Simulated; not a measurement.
# Timings for Ga3H9: PBE, CCSD(T) and more

Ga3H9 has 12 atoms, and is taken here as neutral and with spin multiplicity 1. A run at the CCSD(T)/def2-SVP level (141 basis functions) finished in 33 s, on 2 threads of an Arm Neoverse V2, building on an earlier run. Every run below took under a minute.

Neighbour distances: Ga–H 1.57 to 1.73 Å. Single points, run with an electronic-structure code. Settings: no search from other starts; started from an earlier run. Each one ran with 2 threads of an Arm Neoverse V2.

| Method | Basis | Energy (hartree) | Correlation energy (hartree) | HOMO–LUMO gap (eV) | Dipole (D) | Wall time | Notes |
| --- | --- | --- | --- | --- | --- | --- | --- |
| BLYP-D4 | def2-TZVP (198 functions) | −5780.13008 | – | 5.71 | – | 3.8 s |  |
| PBE-D4 | def2-TZVP (198 functions) | −5779.03628 | – | 5.72 | – | 3.5 s |  |
| B97M-V | def2-TZVP (198 functions) | −5778.84776 | – | 6.30 | – | 15 s |  |
| r²SCAN-D4 | def2-TZVP (198 functions) | −5779.90003 | – | 6.32 | 0.04 | 8.5 s | also forces |
| HF | def2-TZVP (198 functions) | −5774.93468 | – | 13.81 | – | 3.6 s |  |
| HSE06-D4 | def2-TZVP (198 functions) | −5779.16243 | – | 7.02 | – | 6.0 s |  |
| PBE0-D4 | def2-TZVP (198 functions) | −5779.16652 | – | 7.78 | – | 6.0 s |  |
| r²SCANh-D4 | def2-TZVP (198 functions) | −5779.86727 | – | 7.06 | – | 8.5 s |  |
| MP2 | def2-TZVP (198 functions) | −5775.66668 | −0.73193 | – | – | 4.4 s | 27 frozen orbitals |
| RPA@PBE | def2-TZVP (198 functions) | −5776.06747 | −1.23640 | – | – | 7.0 s | 27 frozen orbitals |
| CCSD(T) | def2-SVP (141 functions) | −5774.93542 | −0.74949 | – | – | 33 s | 27 frozen orbitals |

No ratio to PBE-D4/def2-TZVP is drawn for the higher levels, because of different settings or a start from an earlier run.

The CCSD(T)/def2-SVP run was launched with `dft run in.yaml --threads 2 --pin off --events-out ev --progress --plain --max-ram 4352MiB`.

Times are wall-clock times, each measured once on a shared host, where other jobs can slow it. The times of the program are those of a development build of December 2026. The results hold for the settings shown, and need not be converged.
